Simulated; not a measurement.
# How long does CCSD(T) take for C3H7BN2Si?

C3H7BN2Si (SMILES Bc1ccnn1[SiH3]) has 14 atoms, and is taken here as neutral and with spin multiplicity 1. A run at the CCSD(T)/def2-SVP level (137 basis functions) needed 53 s, on 2 threads of an AMD EPYC 7R43 (Zen 3).

Neighbour distances include: Si–N 1.81 Å, N–N 1.34 Å, C–N 1.35 to 1.40 Å, C–C 1.41 Å. Single points, computed with an electronic-structure code. Hardware for each run: 2 threads of an AMD EPYC 7R43 (Zen 3).

| Method | Basis | Energy (hartree) | Correlation energy (hartree) | Wall time | Notes |
| --- | --- | --- | --- | --- | --- |
| MP2 | def2-TZVPP (326 functions) | −541.37731 | −1.10901 | 30 s | 11 frozen orbitals |
| CCSD(T) | def2-SVP (137 functions) | −540.88187 | −0.99666 | 53 s | 11 frozen orbitals |

No cost ratio is given, since the runs differ in settings.

Another geometry was used too. Neighbour distances include: Si–N 1.76 Å, N–N 1.33 Å, C–N 1.32 to 1.37 Å, C–C 1.39 to 1.40 Å. Single point, computed with an electronic-structure code. Settings: def2-SVP (137 functions); no search from other starts. r²SCAN-D4 took 3.9 s on 2 threads of an AMD EPYC 7R43 (Zen 3). Result: energy −541.89929 hartree, HOMO–LUMO gap 4.14 eV.

The CCSD(T)/def2-SVP run was launched with `dft run input.yaml --threads 2 --pin off --max-ram 5220MiB --events-out events.jsonl --progress --plain --runs-dir runs`.

Each time is the wall time of a single run on a shared host, where other jobs can slow it. The times of the program are those of a development build of December 2026. Unless noted, its times include a search for a lower state from other starts. Results belong to these settings; their convergence is not shown here.
